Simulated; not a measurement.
# How long does PBE-QIDH take for K6S3?

K6S3 has 9 atoms, and is taken here with a charge of +1 and with spin multiplicity 2. A run at the PBE-QIDH/def2-TZVP level (309 basis functions) finished in 2.0 min, on 4 threads of an Arm Neoverse N1, building on an earlier run. Every run below took under five minutes.

Neighbour distances: K–K 3.82 to 4.56 Å, K–S 2.93 to 3.18 Å, S–S 2.22 Å. Single points, run with an electronic-structure code. Settings: def2-TZVP (309 functions); unrestricted; no search from other starts. Each run used 4 threads of an Arm Neoverse N1.

| Method | Energy (hartree) | Wall time | Notes |
| --- | --- | --- | --- |
| PBE-D4 | −4792.51711 | 35 s | started from an earlier run |
| PBE0-D4 | −4792.89850 | 71 s |  |
| PBE-QIDH | −4792.03945 | 2.0 min | 45 frozen orbitals; started from an earlier run |

No ratio to PBE-D4 is drawn for PBE0-D4 or PBE-QIDH, because of different settings or a start from an earlier run.

The PBE-QIDH run was launched with `dft run in.yaml --threads 4 --pin off --events-out ev --progress --plain --max-ram 8704MiB`.

Each time is the wall time of a single run on a shared host, where other jobs can slow it. The times of the program are those of a development build of December 2026. Results belong to these settings; their convergence is not shown here.
